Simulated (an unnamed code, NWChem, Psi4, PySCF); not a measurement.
BClF2: results and run times by method

BClF2 (SMILES FB(F)Cl) has 4 atoms, and is taken here as neutral and with spin multiplicity 1. A run at the CCSD(T)/aug-pcseg-2 level (188 basis functions) took 1.8 min in the unnamed code, on 1 thread of an Arm Neoverse V1. Every run below took under five minutes.

Neighbour distances: B–Cl 1.74 Å, B–F 1.31 Å. The geometry need not be a minimum. Single points, computed with the unnamed code.

Method     Basis                        Energy (hartree)  Correlation energy (hartree)  HOMO–LUMO gap (eV)  Wall time  Hardware                    Notes
LDA        def2-TZVPP (135 functions)   −681.99040        –                             –                   0.25 s     8 threads, Arm Neoverse V2
PBE-D4     def2-TZVPP (135 functions)   −684.59917        –                             –                   0.30 s     8 threads, Arm Neoverse V2
B97M-V     def2-TZVPP (135 functions)   −684.83502        –                             –                   1.1 s      8 threads, Arm Neoverse V2
r²SCAN-D4  def2-TZVPP (135 functions)   −684.88782        –                             –                   0.80 s     8 threads, Arm Neoverse V2
HF         aug-cc-pVDZ (96 functions)   −683.25726        –                             14.79               3.0 s      1 thread, Arm Neoverse V1
B3LYP-D4   def2-TZVPP (135 functions)   −685.03517        –                             –                   0.40 s     8 threads, Arm Neoverse V2
PBE0-D4    def2-TZVPP (135 functions)   −684.63976        –                             9.71                0.40 s     8 threads, Arm Neoverse V2
ωB97M-V    def2-TZVPP (135 functions)   −684.93934        –                             –                   1.3 s      8 threads, Arm Neoverse V2
B2PLYP     def2-TZVPP (135 functions)   −684.75979        –                             –                   0.75 s     8 threads, Arm Neoverse V2  8 frozen orbitals
MP2        def2-QZVPP (241 functions)   −684.21781        −0.84882                      –                   1.4 s      8 threads, Arm Neoverse V2  8 frozen orbitals
RPA@PBE    def2-TZVPP (135 functions)   −684.48349        −1.18417                      –                   0.70 s     8 threads, Arm Neoverse V2  8 frozen orbitals
CCSD(T)    def2-TZVPP (135 functions)   −684.16442        −0.81814                      –                   3.8 s      8 threads, Arm Neoverse V2  8 frozen orbitals
CCSD(T)    aug-pcseg-2 (188 functions)  −684.14257        −0.80405                      –                   1.8 min    1 thread, Arm Neoverse V1   8 frozen orbitals
CCSDT      STO-3G (24 functions)        −675.29924        −0.10705                      –                   0.52 s     1 thread, Arm Neoverse V1   8 frozen orbitals
CCSDT(Q)   STO-3G (24 functions)        −675.29934        −0.10715                      –                   0.62 s     1 thread, Arm Neoverse V1   8 frozen orbitals
CCSDTQ     STO-3G (24 functions)        −675.29924        −0.10705                      –                   19 s       1 thread, Arm Neoverse V1   8 frozen orbitals
full CI    STO-3G (24 functions)        −675.29915        –                             –                   11 s       1 thread, Arm Neoverse V1   8 frozen orbitals

With matching settings and hardware, ωB97M-V/def2-TZVPP took about 1.2 times as long as B97M-V/def2-TZVPP, and CCSD(T)/def2-TZVPP about 3.4 times. No ratio to B97M-V/def2-TZVPP is drawn for the other higher levels, because of different hardware or settings or a very short run.

The geometry is the same as above. Single points, run with Psi4 1.11. Settings: aug-cc-pVDZ (96 functions).

Method      Energy (hartree)  Correlation energy (hartree)  HOMO–LUMO gap (eV)  Dipole (D)  Notes
SVWN5       −681.90718        –                             6.87                0.20
r²SCAN      −684.79795        –                             7.89                0.15
HF          −683.25726        –                             14.79               0.25        also forces
ωB97M-V     −684.85461        –                             12.80               0.20
DSD-PBEP86  −684.23540        –                             –                   –           8 frozen orbitals; density fitting for correlation
MP2         −683.88461        −0.62735                      –                   –           8 frozen orbitals
MP3         −683.89438        −0.63712                      –                   –           8 frozen orbitals
CCSD(T)     −683.91686        −0.65960                      –                   –           8 frozen orbitals

MP2 gives 95 % of the correlation energy of CCSD(T).

The geometry is the same as above. Single points, computed with NWChem 7.3.0.

Method   Basis                       Energy (hartree)  Correlation energy (hartree)  HOMO–LUMO gap (eV)  Dipole (D)  Notes
PBE      aug-cc-pVDZ (96 functions)  −684.50936        –                             7.03                0.17        also forces
r²SCAN   6-311+G** (96 functions)    −684.84850        –                             7.88                0.20        also forces
HF       aug-cc-pVDZ (96 functions)  −683.25726        –                             14.79               0.25        also forces
TPSSh    cc-pVTZ (124 functions)     −685.01444        –                             –                   0.17
B2PLYP   aug-cc-pVDZ (96 functions)  −684.62739        –                             –                   –           8 frozen orbitals
MP2      aug-cc-pVDZ (96 functions)  −683.88461        −0.62735                      –                   –           8 frozen orbitals; also forces
CCSD(T)  aug-cc-pVDZ (96 functions)  −683.91686        −0.65960                      –                   –           8 frozen orbitals

No ratio to PBE/aug-cc-pVDZ is drawn for the higher levels, since the runs differ in hardware or settings. MP2/aug-cc-pVDZ gives 95 % of the correlation energy of CCSD(T)/aug-cc-pVDZ.

The geometry is the same as above. Single points, run with PySCF 2.14.0.

Method   Basis                       Energy (hartree)  Correlation energy (hartree)  HOMO–LUMO gap (eV)  Dipole (D)  Notes
PBE      aug-cc-pVDZ (96 functions)  −684.50936        –                             7.03                0.17
r²SCAN   aug-cc-pVDZ (96 functions)  −684.79802        –                             7.89                0.15
B3LYP    aug-cc-pVDZ (96 functions)  −684.94186        –                             9.06                0.22
B2PLYP   aug-cc-pVDZ (96 functions)  −684.62739        –                             –                   –           8 frozen orbitals
MP2      BFD-VTZ (116 functions)     −66.49750         −0.79620                      –                   –           core potential; also forces
CCSD(T)  aug-cc-pVDZ (96 functions)  −683.91686        −0.65960                      –                   –           8 frozen orbitals

The CCSD(T)/aug-pcseg-2 run was launched with:
    dft run job.yaml --threads 1 --pin off --max-ram 3480MiB --events-out events.jsonl --progress --plain --runs-dir runs

Times are wall-clock times, each measured once on a host shared with other jobs, which makes it rough. The times of the unnamed code are those of a development build of December 2026. Unless noted, its times include a search for a lower state from other starts. The results hold for the settings shown, and need not be converged.
